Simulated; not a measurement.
# How long does CCSD(T) take for CH6BNSi?

CH6BNSi has 10 atoms, and is taken here as neutral and with spin multiplicity 1. A run at the CCSD(T)/def2-TZVPP level (219 basis functions) took 78 s, on 4 threads of an AMD EPYC. Every run below took under five minutes.

Neighbour distances include: B–Si 1.97 Å, C–N 1.40 Å, B–N 1.24 Å, Si–H 1.49 Å. The geometry need not be a minimum. Single points, run with an electronic-structure code. Hardware for each run: 4 threads of an AMD EPYC.

| Method | Basis | Energy (hartree) | Correlation energy (hartree) | HOMO–LUMO gap (eV) | Wall time | Notes |
| --- | --- | --- | --- | --- | --- | --- |
| BLYP-D4 | def2-TZVPP (219 functions) | −410.82433 | – | – | 3.0 s |  |
| PBE-D4 | def2-TZVPP (219 functions) | −410.55018 | – | – | 2.7 s |  |
| B97M-V | def2-TZVPP (219 functions) | −410.79098 | – | – | 10 s |  |
| r²SCAN-D4 | def2-TZVPP (219 functions) | −410.76126 | – | – | 4.7 s |  |
| B3LYP-D4 | def2-TZVPP (219 functions) | −410.90886 | – | – | 3.6 s |  |
| PBE0-D4 | def2-TZVPP (219 functions) | −410.59224 | – | 7.59 | 3.8 s |  |
| ωB97M-V | def2-TZVPP (219 functions) | −410.77787 | – | – | 10 s |  |
| B2PLYP | def2-TZVPP (219 functions) | −410.63624 | – | – | 6.5 s | 8 frozen orbitals |
| MP2 | def2-QZVPP (421 functions) | −410.13624 | −0.63770 | – | 27 s | 8 frozen orbitals |
| RPA@PBE | def2-TZVPP (219 functions) | −410.47168 | −1.03317 | – | 8.0 s | 8 frozen orbitals |
| CCSD(T) | def2-TZVPP (219 functions) | −410.15035 | −0.66617 | – | 78 s | 8 frozen orbitals |

At the same numerical settings on the same kind of machine, B2PLYP/def2-TZVPP took about 2.5 times as long as PBE-D4/def2-TZVPP, RPA@PBE/def2-TZVPP about 3.0 times and CCSD(T)/def2-TZVPP about 29 times. No ratio to PBE-D4/def2-TZVPP is drawn for MP2/def2-QZVPP, since the runs differ in settings.

The CCSD(T)/def2-TZVPP run was launched with `dft run in.yaml --threads 4 --pin off --events-out ev --progress --plain --max-ram 9574MiB`.

Times are wall-clock times, each measured once on a shared host, where other jobs can slow it. The times of the program are those of a development build of December 2026. Unless noted, its times include a search for a lower state from other starts. Results belong to these settings; their convergence is not shown here.
